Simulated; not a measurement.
# The cost of calculations on MoSCl4

MoSCl4 (SMILES [S]=[Mo]([Cl])([Cl])([Cl])[Cl]) has 6 atoms, and is taken here as neutral and with spin multiplicity 1. A run at the CCSD(T)/def2-TZVPP level (266 basis functions) needed 8.3 min, on 4 threads of an Arm Neoverse V1. Every run below took under ten minutes.

Neighbour distances: Mo–Cl 2.28 Å, Mo–S 2.05 Å. Single points, run with an electronic-structure code. Settings: core potential. Each one ran with 4 threads of an Arm Neoverse V1.

| Method | Basis | Energy (hartree) | Correlation energy (hartree) | HOMO–LUMO gap (eV) | Dipole (D) | Wall time | Notes |
| --- | --- | --- | --- | --- | --- | --- | --- |
| LDA | def2-TZVPP (266 functions) | −2300.11183 | – | 1.60 | – | 2.1 s |  |
| revPBE-D4 | def2-TZVPP (266 functions) | −2307.18547 | – | 1.66 | – | 3.9 s |  |
| B97M-V | def2-TZVPP (266 functions) | −2306.92698 | – | 1.97 | – | 14 s |  |
| r²SCAN-D4 | def2-TZVPP (266 functions) | −2307.40411 | – | 1.88 | 1.32 | 11 s | also forces |
| HSE06-D4 | def2-TZVPP (266 functions) | −2306.70023 | – | 2.74 | – | 8.0 s |  |
| PBE0-D4 | def2-TZVPP (266 functions) | −2306.73785 | – | 3.50 | – | 7.5 s |  |
| r²SCANh-D4 | def2-TZVPP (266 functions) | −2307.36122 | – | 2.59 | – | 14 s |  |
| B2PLYP | def2-TZVPP (266 functions) | −2306.77246 | – | – | – | 15 s | 25 frozen orbitals |
| MP2 | def2-QZVPP (431 functions) | −2305.02971 | −1.72748 | – | – | 44 s | 25 frozen orbitals |
| RPA@PBE | def2-TZVPP (266 functions) | −2305.46048 | −2.33199 | – | – | 9.5 s | 25 frozen orbitals |
| CCSD(T) | def2-TZVPP (266 functions) | −2304.88095 | −1.64785 | – | – | 8.3 min | 25 frozen orbitals |

With matching settings and hardware, B2PLYP/def2-TZVPP took about 6.9 times as long as LDA/def2-TZVPP, RPA@PBE/def2-TZVPP about 4.5 times and CCSD(T)/def2-TZVPP about 240 times. No ratio to LDA/def2-TZVPP is drawn for r²SCAN-D4/def2-TZVPP or MP2/def2-QZVPP, since the runs differ in settings.

The CCSD(T)/def2-TZVPP run was launched with `dft run in.yaml --threads 4 --pin off --events-out ev --progress --plain --max-ram 11315MiB`.

Each time is the wall time of a single run on a shared host, where other jobs can slow it. The program was a development build of December 2026, and later builds may differ in speed. Unless noted, its times include a search for a lower state from other starts. Results belong to these settings; their convergence is not shown here.
